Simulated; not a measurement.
# Timings for C13H22N2: PBE, PBE0 and more

C13H22N2 has 37 atoms, and is taken here with a charge of +1 and with spin multiplicity 2. A run at the PBE0-D4/def2-TZVP level (597 basis functions) finished in 13 s, on one NVIDIA H100 GPU and 2 threads of an AMD EPYC 7R13 (Zen 3).

Neighbour distances: C–N 1.17 to 1.42 Å, C–C 1.46 to 1.54 Å, C–H 1.11 Å. Single points, run with an electronic-structure code. Settings: def2-TZVP (597 functions); unrestricted; no search from other starts; density fitting. Each one ran with one NVIDIA H100 GPU and 2 threads of an AMD EPYC 7R13 (Zen 3).

| Method | Energy (hartree) | Wall time | Notes |
| --- | --- | --- | --- |
| BLYP-D4 | −617.72982 | 11 s | started from an earlier run |
| PBE-D4 | −617.16277 | 9.5 s | started from an earlier run |
| PBE0-D4 | −617.20432 | 13 s |  |

No ratio to PBE-D4 is drawn for PBE0-D4, since the runs differ in settings.

The PBE0-D4 run was launched with `dft run in.yaml --threads 2 --pin off --events-out ev --progress --plain --max-ram 32768MiB --backend cuda --devices 0, --max-vram 18GiB`.

Times are wall-clock times, each measured once on a shared host, where other jobs can slow it. Other jobs may have used the GPU too. The times of the program are those of a development build of December 2026. The results hold for the settings shown, and need not be converged.
